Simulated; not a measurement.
# Be2H2Cl2: results and run times by method

Be2H2Cl2 has 6 atoms, and is taken here with a charge of +1 and with spin multiplicity 2. A run at the CCSD(T)/def2-TZVPP level (150 basis functions) took 66 s, on 4 threads of an Arm Neoverse V1, building on an earlier run. Every run below took under five minutes.

Neighbour distances: Be–Cl 1.82 Å, Be–Be 1.98 Å, Be–H 1.48 Å. Single points, run with an electronic-structure code. Hardware for each run: 4 threads of an Arm Neoverse V1.

| Method | Basis | Energy (hartree) | Correlation energy (hartree) | Wall time | Notes |
| --- | --- | --- | --- | --- | --- |
| PBE-D4 | def2-TZVP (124 functions) | −950.44807 | – | 2.1 s | unrestricted; no search from other starts; started from an earlier run |
| r²SCAN-D4 | def2-TZVP (124 functions) | −950.80662 | – | 3.5 s | unrestricted; no search from other starts; started from an earlier run |
| HSE06 | pcseg-2 (126 functions) | −950.51871 | – | 1.9 s | restricted open-shell; no search from other starts |
| PBE0-D4 | def2-TZVP (124 functions) | −950.52013 | – | 2.6 s | unrestricted |
| CCSD(T) | def2-TZVPP (150 functions) | −949.81423 | −0.58600 | 66 s | 10 frozen orbitals; unrestricted; no search from other starts; started from an earlier run |

No ratio to PBE-D4/def2-TZVP is drawn for the higher levels, because of different settings or a start from an earlier run. The T1 diagnostic reaches 0.063, so coupled cluster is less dependable here than usual.

The CCSD(T)/def2-TZVPP run was launched with `dft run in.yaml --threads 4 --pin off --events-out ev --progress --plain --max-ram 3916MiB`.

Times are wall-clock times, each measured once on a shared host, where other jobs can slow it. The program was a development build of December 2026, and later builds may differ in speed. Unless noted, its times include a search for a lower state from other starts. The results hold for the settings shown, and need not be converged.
